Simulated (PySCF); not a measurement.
# What BLYP and CCSD(T) cost for NbNH3O2F

NbNH3O2F (SMILES [NH]=[Nb]([OH])([OH])[F]) has 8 atoms, and is taken here as neutral and with spin multiplicity 1. A run at the CCSD(T)/def2-SVP level (102 basis functions) took 1.9 min in PySCF, on 1 thread of an Intel Xeon at 2.7 GHz. Every run below took under five minutes.

Neighbour distances include: Nb–F 1.88 Å, Nb–O 1.90 Å, Nb–N 1.74 Å, O–H 0.96 Å. Single points, run with PySCF 2.14.0. Hardware for each run: 1 thread of an Intel Xeon at 2.7 GHz.

| Method | Basis | Energy (hartree) | Correlation energy (hartree) | HOMO–LUMO gap (eV) | Dipole (D) | Wall time | Notes |
| --- | --- | --- | --- | --- | --- | --- | --- |
| BLYP | def2-SVP (102 functions) | −363.73692 | – | 5.17 | 2.98 | 45 s | core potential; also forces |
| r²SCAN | 3-21G (78 functions) | −4042.97008 | – | 5.39 | 3.58 | 47 s | also forces |
| HF | def2-SVP (102 functions) | −361.65564 | – | 13.50 | 3.31 | 16 s | core potential; also forces |
| B3LYP | def2-TZVP (182 functions) | −364.20319 | – | 6.92 | 3.04 | 2.2 min | core potential; also forces |
| PBE0 | def2-SVP (102 functions) | −363.46130 | – | 7.53 | 3.16 | 45 s | core potential; also forces |
| B2PLYP | def2-SVP (102 functions) | −363.41580 | – | – | – | 30 s | 4 frozen orbitals; core potential |
| CCSD(T) | def2-SVP (102 functions) | −362.75425 | −1.09861 | – | – | 1.9 min | 4 frozen orbitals; core potential |

On like hardware and at like settings, PBE0/def2-SVP took about as long as BLYP/def2-SVP. No ratio to BLYP/def2-SVP is drawn for the other higher levels, since the runs differ in settings.

The CCSD(T)/def2-SVP run was launched with `OMP_NUM_THREADS=1 python job.py`.

Times are wall-clock times, each measured once on a host shared with other jobs, which makes it rough. The results hold for the settings shown, and need not be converged.
